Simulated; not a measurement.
# Timings for SrAl15O23: PBE, HSE06 and more

The system is a supercell of composition SrAl15O23. A run at the HSE06 level (39 atoms, 1×1×1 shifted k mesh) took 41 s, on 8 threads of an Arm Neoverse V2, building on an earlier run. Every run below took under a minute.

Cell: 39 atoms, edges of 5.181, 10.361 and 10.361 Å, angles of 55.3°, 8.98 Å³ per atom. Single points with forces, run with an electronic-structure code. Settings: a 1×1×1 shifted k mesh; spin-polarised; total moment held. Each one ran with 8 threads of an Arm Neoverse V2.
- LDA (plane waves to 420 eV with PAW (an earlier set)): 3.6 s; gap 0.89 eV, largest force 0.217 eV/Å, net moment 1.00 μB
- PBE (plane waves to 550 eV with PAW (an earlier set)): 4.8 s; gap 1.51 eV, largest force 0.025 eV/Å, net moment 1.00 μB
- r²SCAN (plane waves to 500 eV with PAW (an earlier set)): 8.5 s; gap 2.07 eV, largest force 0.210 eV/Å, net moment 1.00 μB
- HSE06 (plane waves to 420 eV with PAW (an earlier set); started from an earlier run; also populations, field gradients and analysis of states): 41 s; gap 2.64 eV, largest force 0.228 eV/Å, net moment 1.00 μB

No ratio to PBE is drawn for r²SCAN or HSE06, since the runs differ in settings. From LDA to HSE06 the gap goes from 0.89 to 2.64 eV.

The HSE06 run was launched with `dft run input.yaml --threads 8 --pin off --max-ram 19783MiB --backend cpu --events-out ev --progress --plain --runs-dir out`.

Each time is the wall time of a single run on a host shared with other jobs, which makes it rough. The program was a development build of December 2026, and later builds may differ in speed. With spin, its times can include a search for a lower state. Gaps lie between the cell's highest filled and lowest empty level on the k mesh. The 1×1×1 mesh is coarse, and a denser one would cost more. Results belong to these settings; their convergence is not shown here.
